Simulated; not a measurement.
# CH3AlO at 6 levels of theory: results, times and hardware

CH3AlO has 6 atoms, and is taken here as neutral and with spin multiplicity 1. A run at the CCSD(T)/def2-TZVPP level (146 basis functions) needed 9.5 s, on 2 threads of an Intel Xeon Platinum 8488C (Sapphire Rapids). Every run below took under ten seconds.

Neighbour distances include: Al–C 1.91 Å, C–O 1.34 Å, Al–H 1.60 Å, O–H 0.96 Å. Single points, computed with an electronic-structure code. Settings: def2-TZVPP (146 functions). Each run used 2 threads of an Intel Xeon Platinum 8488C (Sapphire Rapids).

| Method | Energy (hartree) | Correlation energy (hartree) | HOMO–LUMO gap (eV) | Wall time | Notes |
| --- | --- | --- | --- | --- | --- |
| PBE-D4 | −357.25084 | – | – | 0.95 s |  |
| r²SCAN-D4 | −357.42114 | – | – | 1.8 s |  |
| B3LYP-D4 | −357.54336 | – | – | 1.1 s |  |
| PBE0-D4 | −357.26587 | – | 3.18 | 1.2 s |  |
| ωB97M-V | −357.44290 | – | – | 3.1 s |  |
| CCSD(T) | −356.85694 | −0.53190 | – | 9.5 s | 7 frozen orbitals |

At the same numerical settings on the same kind of machine, ωB97M-V took about 1.7 times as long as r²SCAN-D4, and CCSD(T) about 5.4 times.

The CCSD(T) run was launched with `dft run in.yaml --threads 2 --pin off --events-out ev --progress --plain --max-ram 4352MiB`.

Times are wall-clock times, each measured once on a shared host, where other jobs can slow it. The program was a development build of December 2026, and later builds may differ in speed. Unless noted, its times include a search for a lower state from other starts. Results belong to these settings; their convergence is not shown here.
